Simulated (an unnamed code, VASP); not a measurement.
# Mg2TeS at 5 levels of theory: results, times and hardware

The system is a crystal of composition Mg2TeS. A run at the G₀W₀@PBE level (4 atoms, 6×6×2 k mesh) took 8.1 min in the unnamed code, on 2 threads of an Arm Neoverse V1.

Cell: 4 atoms, space group P3m1, edges of 4.292, 4.292 and 6.981 Å, angles of 90°, 90° and 120°, 27.84 Å³ per atom. Single points, computed with the unnamed code. Settings: no spin polarisation.

| Method | Basis | k mesh | Gap (eV) | Pressure (GPa) | Largest force (eV/Å) | Wall time | Hardware | Notes |
| --- | --- | --- | --- | --- | --- | --- | --- | --- |
| PBE | PAW, 420 eV | 12×12×4 | 1.58 | 0.8 | 0.051 | 16 s | 2 threads, Arm Neoverse V1 | also forces, stress and bands on a path |
| r²SCAN | PAW, 500 eV | 6×6×4 | 2.15 | 0.0 | 0.003 | 8.5 s | 2 threads, Arm Neoverse V1 | also forces and stress |
| HSE06 | PAW, 420 eV | 6×6×2 | 2.39 | −0.1 | 0.006 | 45 s | 4 threads, Arm Neoverse V1 | also forces, stress, bands on a path and fields on a grid |
| PBE0 | PAW, 420 eV | 6×6×4 | 3.05 | −0.1 | 0.010 | 2.7 min | 2 threads, Arm Neoverse V1 | also forces, stress and bands on a path |
| G₀W₀@PBE | PAW, 420 eV | 6×6×2 | 2.85 | – | – | 8.1 min | 2 threads, Arm Neoverse V1 | 332 empty bands; screening to 120 eV; contour deformation |

No ratio to PBE is drawn for the higher levels, since the runs differ in hardware or settings. The 2.85 eV of G₀W₀@PBE is a quasiparticle gap; its starting point has 1.58 eV.

The cell is the same as above. Single points, run with VASP 6.6.1. Settings: no spin polarisation. Each run used 1 MPI rank on an Intel Xeon.

| Method | Basis | k mesh | Gap (eV) | Pressure (GPa) | Largest force (eV/Å) | Notes |
| --- | --- | --- | --- | --- | --- | --- |
| PBE | PAW (Mg, S, Te), 600 eV | 6×6×2 | 1.56 | 0.8 | 0.050 | also forces, stress and fields on a grid |
| r²SCAN | PAW (Mg, S, Te), 660 eV | 6×6×4 | 2.12 | −0.2 | 0.010 | also forces and stress |
| HSE06 | PAW (Mg, S, Te), 520 eV | 6×6×2 | 2.36 | −0.2 | 0.003 | also forces, stress and fields on a grid |
| G₀W₀@PBE | PAW (Mg_GW, S_GW, Te_GW), 500 eV | 6×6×2 | 2.79 | – | – | 188 bands; screening to 80 eV; PRECFOCK = Fast |

The 2.79 eV of G₀W₀@PBE is a quasiparticle gap; its starting point has 1.56 eV.

Starting cell: 4 atoms, space group P3m1, edges of 4.318, 4.318 and 7.021 Å, angles of 90°, 90° and 120°, 28.35 Å³ per atom. Relaxation of cell and atoms, computed with VASP 6.6.1. Settings: plane waves to 660 eV with PAW (Mg, S, Te); a 6×6×4 k mesh; no spin polarisation; r²SCAN with 1 MPI rank on an AMD EPYC (Zen 5). Result: relaxed volume 27.74 Å³/atom, gap 2.13 eV.

The G₀W₀@PBE (unnamed code) run was launched with `dft run input.yaml --threads 2 --pin off --max-ram 2211MiB --backend cpu --events-out ev --progress --plain --runs-dir out`.

Times are wall-clock times, each measured once on a host shared with other jobs, which makes it rough. The times of the unnamed code are those of a development build of December 2026. Gaps are read on the k mesh, which can miss the band edges. Results belong to these settings; their convergence is not shown here.
